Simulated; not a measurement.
# What PBE and CCSD(T) cost for CH5AlB

CH5AlB (SMILES C[B][AlH2]) has 8 atoms, and is taken here as neutral and with spin multiplicity 2. A run at the CCSD(T)/def2-TZVPP level (174 basis functions) took 74 s, on 2 threads of an Arm Neoverse V1. Every run below took under five minutes.

Neighbour distances: Al–B 2.03 Å, B–C 1.52 Å, Al–H 1.59 Å, C–H 1.09 to 1.10 Å. Single points, run with an electronic-structure code. Settings: def2-TZVPP (174 functions); unrestricted. Each run used 2 threads of an Arm Neoverse V1.
- PBE-D4: 3.4 s; energy −308.08579 hartree
- r²SCAN-D4: 7.0 s; energy −308.25606 hartree
- B3LYP-D4: 4.6 s; energy −308.36977 hartree
- PBE0-D4: 4.6 s; energy −308.12549 hartree
- ωB97M-V: 29 s; energy −308.25922 hartree
- CCSD(T) (7 frozen orbitals): 74 s; energy −307.72312 hartree, correlation energy −0.38944 hartree

No ratio to PBE-D4 is drawn for the higher levels, because of different settings or searches for a lower state.

The CCSD(T) run was launched with `dft run in.yaml --threads 2 --pin off --events-out ev --progress --plain --max-ram 4352MiB`.

Each time is the wall time of a single run on a host shared with other jobs, which makes it rough. The program was a development build of December 2026, and later builds may differ in speed. Unless noted, its times include a search for a lower state from other starts. The results hold for the settings shown, and need not be converged.
